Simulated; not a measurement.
NHO2 at 7 levels of theory: results, times and hardware

NHO2 has 4 atoms, and is taken here with a charge of −1 and with spin multiplicity 2. A run at the full CI/STO-3G level (16 basis functions) needed 1.0 s, on 1 thread of an Arm Neoverse V1. Every run below took under a minute.

Neighbour distances: N–O 1.16 to 1.40 Å, O–H 0.97 Å. Single points, run with an electronic-structure code. Settings: STO-3G (16 functions); unrestricted. Each one ran with 1 thread of an Arm Neoverse V1.

Method    Energy (hartree)  Correlation energy (hartree)  Wall time  Notes
MP2       −201.79153        −0.09151                      0.08 s     3 frozen orbitals
CCSD      −201.81697        −0.11695                      0.14 s     3 frozen orbitals
CCSD(T)   −201.81954        −0.11953                      0.16 s     3 frozen orbitals
CCSDT     −201.82034        −0.12032                      0.44 s     3 frozen orbitals
CCSDT(Q)  −201.82040        −0.12039                      0.86 s     3 frozen orbitals
CCSDTQ    −201.82041        −0.12039                      52 s       3 frozen orbitals
full CI   −201.82040        –                             1.0 s      3 frozen orbitals

No ratio to MP2 is drawn for the higher levels, because of searches for a lower state. CCSDTQ lies 0.87 millihartree below CCSD(T).

The full CI run was launched with:
    dft run molecule.yaml --threads 1 --pin off --max-ram 3480MiB --events-out events.jsonl --progress --plain --runs-dir runs

Times are wall-clock times, each measured once on a host shared with other jobs, which makes it rough. The program was a development build of December 2026, and later builds may differ in speed. Unless noted, its times include a search for a lower state from other starts. The results hold for the settings shown, and need not be converged.
